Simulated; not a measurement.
# SnSiHCl2F at 2 levels of theory: results, times and hardware

SnSiHCl2F (SMILES [F][Sn]([Cl])=[SiH]Cl) has 6 atoms, and is taken here as neutral and with spin multiplicity 1. A run at the r²SCAN-D4/def2-SVP level (99 basis functions) needed 1.9 s, on 1 thread of an Intel Xeon 6975P-C (Granite Rapids). Every run below took under ten seconds.

Neighbour distances include: Sn–Cl 2.49 Å, Sn–Si 2.77 Å, Sn–F 2.07 Å, Si–Cl 2.00 Å. Single points, computed with an electronic-structure code. Each one ran with 1 thread of an Intel Xeon 6975P-C (Granite Rapids).

| Method | Basis | Energy (hartree) | HOMO–LUMO gap (eV) | Wall time | Notes |
| --- | --- | --- | --- | --- | --- |
| r²SCAN-D4 | def2-SVP (99 functions) | −1524.23689 | 2.90 | 1.9 s | no search from other starts; core potential |
| HF | STO-3G (60 functions) | −7256.73879 | – | 0.72 s |  |

No cost ratio is given, since the runs differ in settings.

The r²SCAN-D4/def2-SVP run was launched with `dft run input.yaml --threads 1 --pin off --max-ram 2610MiB --events-out events.jsonl --progress --plain --runs-dir runs`.

Times are wall-clock times, each measured once on a shared host, where other jobs can slow it. The times of the program are those of a development build of December 2026. Unless noted, its times include a search for a lower state from other starts. The results hold for the settings shown, and need not be converged.
